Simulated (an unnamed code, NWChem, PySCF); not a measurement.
The cost of calculations on C4H9

C4H9 (SMILES [CH2]CCC) has 13 atoms, and is taken here as neutral and with spin multiplicity 2. A run at the CCSD(T)/def2-TZVPP level (250 basis functions) took 26 min in the unnamed code, on 4 threads of an Arm Neoverse V1.

Neighbour distances: C–C 1.48 to 1.52 Å, C–H 1.08 to 1.10 Å. Single points, run with the unnamed code. Settings: unrestricted. Each one ran with 4 threads of an Arm Neoverse V1.

Method     Basis                       Energy (hartree)  Correlation energy (hartree)  Dipole (D)  Wall time  Notes
LDA        def2-TZVPP (250 functions)  −156.31167        –                             –           1.6 s
revPBE-D4  def2-TZVPP (250 functions)  −157.81620        –                             –           2.8 s
B97M-V     def2-TZVPP (250 functions)  −157.84386        –                             –           13 s
r²SCAN-D4  def2-TZVPP (250 functions)  −157.74228        –                             0.29        6.5 s      also forces
BHLYP-D4   def2-TZVPP (250 functions)  −157.74761        –                             –           4.7 s
HSE06-D4   def2-TZVPP (250 functions)  −157.63663        –                             –           4.6 s
PBE0-D4    def2-TZVPP (250 functions)  −157.64766        –                             –           4.6 s
B2PLYP     def2-TZVPP (250 functions)  −157.68177        –                             –           6.5 s      4 frozen orbitals
MP2        def2-QZVPP (498 functions)  −157.45450        −0.71964                      –           31 s       4 frozen orbitals
RPA@PBE    def2-TZVPP (250 functions)  −157.86389        −1.17371                      –           6.5 s      4 frozen orbitals
CCSD(T)    def2-TZVPP (250 functions)  −157.48388        −0.75655                      –           26 min     4 frozen orbitals

No ratio to LDA/def2-TZVPP is drawn for the higher levels, because of different settings or searches for a lower state.

The geometry is the same as above. Single points with forces, run with NWChem 7.3.0. Settings: unrestricted. Hardware for each run: 1 thread of an Intel Xeon Platinum 8259CL (Cascade Lake).

Method  Basis                    Energy (hartree)  Dipole (D)
BP86    6-31+G* (90 functions)   −157.77206        0.38
M06-2X  pcseg-1 (101 functions)  −157.65575        0.27

Another geometry was used too. Neighbour distances: C–C 1.48 to 1.53 Å, C–H 1.09 to 1.11 Å. Single points, run with PySCF 2.14.0 (with in-house routines). Settings: def2-TZVP (178 functions); unrestricted; density fitting. Hardware for each run: 1 thread of an Arm Neoverse V1.

Method       Energy (hartree)  Dipole (D)
PBE-D3(BJ)   −157.61279        0.34
M06-L        −157.81318        0.28
PBE0-D3(BJ)  −157.64524        0.29

The CCSD(T)/def2-TZVPP run was launched with:
    dft run in.yaml --threads 4 --pin off --events-out ev --progress --plain --max-ram 10444MiB

Each time is the wall time of a single run on a shared host, where other jobs can slow it. The unnamed code was a development build of December 2026, and later builds may differ in speed. Unless noted, its times include a search for a lower state from other starts. Results belong to these settings; their convergence is not shown here.
